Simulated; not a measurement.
# What PBE and CCSD(T) cost for C2H5LiSi

C2H5LiSi has 9 atoms, and is taken here as neutral and with spin multiplicity 1. A run at the CCSD(T)/def2-TZVPP level (193 basis functions) finished in 42 s, on 2 threads of an Arm Neoverse V1. Every run below took under a minute.

Neighbour distances include: Si–C 1.84 Å, C–C 1.34 Å, Li–C 1.95 Å, Si–H 1.50 Å. Single points, run with an electronic-structure code. Settings: def2-TZVPP (193 functions). Each one ran with 2 threads of an Arm Neoverse V1.

| Method | Energy (hartree) | Correlation energy (hartree) | HOMO–LUMO gap (eV) | Wall time | Notes |
| --- | --- | --- | --- | --- | --- |
| PBE-D4 | −375.93131 | – | – | 2.1 s |  |
| r²SCAN-D4 | −376.13149 | – | – | 4.5 s |  |
| B3LYP-D4 | −376.26173 | – | – | 3.0 s |  |
| PBE0-D4 | −375.97457 | – | 4.15 | 2.8 s |  |
| ωB97M-V | −376.13947 | – | – | 10 s |  |
| CCSD(T) | −375.57463 | −0.56191 | – | 42 s | 7 frozen orbitals |

On like hardware and at like settings, r²SCAN-D4 took about 2.1 times as long as PBE-D4, ωB97M-V about 4.8 times and CCSD(T) about 20 times.

The CCSD(T) run was launched with `dft run in.yaml --threads 2 --pin off --events-out ev --progress --plain --max-ram 4352MiB`.

Times are wall-clock times, each measured once on a host shared with other jobs, which makes it rough. The times of the program are those of a development build of December 2026. Unless noted, its times include a search for a lower state from other starts. Results belong to these settings; their convergence is not shown here.
